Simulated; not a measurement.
# What HF and r²SCAN cost for CHPSnTe

CHPSnTe (SMILES P1=[C]2[SnH]=[Te]12) has 5 atoms, and is taken here as neutral and with spin multiplicity 1. A run at the r²SCAN-D4/def2-SVP level (89 basis functions) needed 2.9 s, on 1 thread of an Arm Neoverse V2.

Neighbour distances include: Sn–Te 2.90 Å, P–Te 2.54 Å, C–Te 2.34 Å, Sn–C 2.18 Å. Single points, run with an electronic-structure code. Hardware for each run: 1 thread of an Arm Neoverse V2.
- r²SCAN-D4 (def2-SVP, 89 functions; no search from other starts; core potential): 2.9 s; energy −862.31728 hartree
- HF (STO-3G, 69 functions): 1.6 s; energy −12885.25360 hartree

No ratio is drawn from the two times, since the runs differ in settings.

The r²SCAN-D4/def2-SVP run was launched with `dft run input.yaml --threads 1 --pin off --max-ram 2610MiB --events-out events.jsonl --progress --plain --runs-dir runs`.

Each time is the wall time of a single run on a host shared with other jobs, which makes it rough. The times of the program are those of a development build of December 2026. Unless noted, its times include a search for a lower state from other starts. The results hold for the settings shown, and need not be converged.
